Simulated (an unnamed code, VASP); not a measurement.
# FeI2 at 8 levels of theory: results, times and hardware

The system is a crystal of composition FeI2. A run at the B3LYP level (3 atoms, 4×4×2 k mesh) needed 25 s in the unnamed code, on one NVIDIA H100 GPU and 2 threads of an AMD EPYC 7R13 (Zen 3).

Cell: 3 atoms, space group P-3m1, edges of 4.040, 4.040 and 6.750 Å, angles of 90°, 90° and 120°, 31.80 Å³ per atom. Single points with forces and stress, run with the unnamed code. Settings: spin-polarised.

| Method | Basis | k mesh | Gap (eV) | Pressure (GPa) | Largest force (eV/Å) | Net moment (μB) | Wall time | Hardware | Notes |
| --- | --- | --- | --- | --- | --- | --- | --- | --- | --- |
| LDA | all-electron LAPW | 8×8×4 | none | −5.3 | 0.878 | 4.00 | 18 s | 4 threads, Intel Xeon Platinum 8259CL (Cascade Lake) | also bands on a path |
| PBEsol | all-electron LAPW | 8×8×4 | none | −3.7 | 0.759 | 4.00 | 21 s | 4 threads, Intel Xeon Platinum 8259CL (Cascade Lake) | also bands on a path |
| r²SCAN+U | PAW, 500 eV | 5×5×3 | 1.85 | 0.4 | 0.377 | 4.00 | 8.1 min | 4 threads, Arm Neoverse N1 | U = 2.5 eV on Fe; also populations and fields on a grid |
| B3LYP | PAW, 420 eV | 4×4×2 | none | 1.3 | 0.439 | 4.00 | 25 s | 1 × NVIDIA H100 + 2 threads, AMD EPYC 7R13 (Zen 3) |  |
| HSE06 | PAW, 420 eV | 4×4×2 | none | −0.9 | 0.605 | 4.00 | 4.1 min | 2 threads, Intel Xeon Platinum 8488C (Sapphire Rapids) | also bands on a path and fields on a grid |
| PBE0 | PAW, 420 eV | 4×4×2 | none | −1.1 | 0.604 | 4.00 | 30 s | 1 × NVIDIA H100 + 2 threads, AMD EPYC 7R13 (Zen 3) |  |

No ratio to LDA is drawn for the higher levels, since the runs differ in hardware and settings.

The starting cell is the same as above. Relaxations of cell and atoms, run with VASP 6.6.1. Further output: populations. Settings: spin-polarised.

| Method | Basis | k mesh | Relaxed volume (Å³/atom) | Gap (eV) | Net moment (μB) | Hardware |
| --- | --- | --- | --- | --- | --- | --- |
| PBE | PAW (Fe, I), 600 eV | 8×8×4 | 35.98 | none | 4.00 | 1 MPI rank, Intel Xeon 6975P-C (Granite Rapids) |
| r²SCAN-D4 | PAW (Fe, I), 660 eV | 5×5×3 | 27.36 | 1.23 | 0.00 | 1 MPI rank, AMD EPYC (Zen 5) |

Each step of the r²SCAN-D4 run was launched with `mpirun -np 1 vasp_std > vasp.out`.

Times are wall-clock times, each measured once on a shared host, where other jobs can slow it. Other jobs may have used the GPU too. The unnamed code was a development build of December 2026, and later builds may differ in speed. With spin, its times can include a search for a lower state. Gaps are read on the k mesh, which can miss the band edges. The 4×4×2 mesh is coarse, and a denser one would cost more. Some runs may not have reached the lowest state. The results hold for the settings shown, and need not be converged.
